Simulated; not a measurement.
# Timings for CuSe2O5: PBE and r²SCAN

The system is a crystal of composition CuSe2O5. A relaxation of cell and atoms at the r²SCAN level (16 atoms, 4×4×3 k mesh) finished in 89 s, on 6 threads of an Arm Neoverse V2. Every run below took under ten minutes.

Starting cell: 16 atoms, space group C2/c, edges of 6.655, 6.655 and 7.992 Å, angles of 110.4°, 110.4° and 42.9°, 13.97 Å³ per atom. Relaxations of cell and atoms, run with an electronic-structure code.
- PBE-D3(BJ) (plane waves to 420 eV with PAW; 6×6×4 mesh; spin-polarised; also populations): 6.5 min on 8 threads of an Intel Xeon Platinum 8259CL (Cascade Lake); relaxed volume 14.22 Å³/atom, gap 0.18 eV, net moment 2.00 μB
- r²SCAN (plane waves to 500 eV with PAW (an earlier set); 4×4×3 mesh; no spin polarisation): 89 s on 6 threads of an Arm Neoverse V2; relaxed volume 14.36 Å³/atom, gap 0.16 eV

No cost ratio is given, since the runs differ in hardware and settings.

The r²SCAN run was launched with `dft run input.yaml --threads 6 --pin off --max-ram 14336MiB --backend cpu --events-out ev --progress --plain --runs-dir out`.

Each time is the wall time of a single run on a host shared with other jobs, which makes it rough. The program was a development build of December 2026, and later builds may differ in speed. With spin, its times can include a search for a lower state. Gaps are read on the k mesh, which can miss the band edges. The results hold for the settings shown, and need not be converged.
